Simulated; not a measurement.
# Timings for SnHSCl2F: BLYP, CCSD(T) and more

SnHSCl2F (SMILES [F][Sn]([SH])([Cl])[Cl]) has 6 atoms, and is taken here as neutral and with spin multiplicity 1. A run at the CCSD(T)/def2-TZVPP level (221 basis functions) took 34 s, on 4 threads of an Intel Xeon 6975P-C (Granite Rapids). Every run below took under a minute.

Neighbour distances: Sn–Cl 2.29 Å, Sn–S 2.36 Å, Sn–F 1.90 Å, S–H 1.35 Å. Single points, run with an electronic-structure code. Settings: core potential. Each one ran with 4 threads of an Intel Xeon 6975P-C (Granite Rapids).

| Method | Basis | Energy (hartree) | Correlation energy (hartree) | HOMO–LUMO gap (eV) | Dipole (D) | Wall time | Notes |
| --- | --- | --- | --- | --- | --- | --- | --- |
| BLYP-D4 | def2-TZVPP (221 functions) | −1633.52817 | – | 3.51 | – | 1.0 s |  |
| revPBE-D4 | def2-TZVPP (221 functions) | −1633.36521 | – | 3.67 | – | 1.1 s |  |
| B97M-V | def2-TZVPP (221 functions) | −1633.21077 | – | 4.29 | – | 3.5 s |  |
| r²SCAN-D4 | def2-TZVPP (221 functions) | −1633.53949 | – | 4.11 | 2.15 | 2.2 s | also forces |
| HSE06-D4 | def2-TZVPP (221 functions) | −1633.02958 | – | 5.04 | – | 2.0 s |  |
| PBE0-D4 | def2-TZVPP (221 functions) | −1633.05785 | – | 5.81 | – | 1.8 s |  |
| r²SCAN0-D4 | def2-TZVPP (221 functions) | −1633.48408 | – | 6.13 | – | 2.8 s |  |
| PBE-QIDH | def2-TZVPP (221 functions) | −1632.59267 | – | – | – | 2.8 s | 20 frozen orbitals |
| MP2 | def2-QZVPP (379 functions) | −1631.60043 | −1.40713 | – | – | 8.0 s | 20 frozen orbitals |
| RPA@PBE | def2-TZVPP (221 functions) | −1631.78049 | −1.71035 | – | – | 2.6 s | 20 frozen orbitals |
| CCSD(T) | def2-TZVPP (221 functions) | −1631.34092 | −1.19299 | – | – | 34 s | 20 frozen orbitals |

At the same numerical settings on the same kind of machine, PBE-QIDH/def2-TZVPP took about 2.8 times as long as BLYP-D4/def2-TZVPP, RPA@PBE/def2-TZVPP about 2.6 times and CCSD(T)/def2-TZVPP about 34 times. No ratio to BLYP-D4/def2-TZVPP is drawn for r²SCAN-D4/def2-TZVPP or MP2/def2-QZVPP, since the runs differ in settings.

The CCSD(T)/def2-TZVPP run was launched with `dft run in.yaml --threads 4 --pin off --events-out ev --progress --plain --max-ram 10444MiB`.

Times are wall-clock times, each measured once on a shared host, where other jobs can slow it. The times of the program are those of a development build of December 2026. Unless noted, its times include a search for a lower state from other starts. The results hold for the settings shown, and need not be converged.
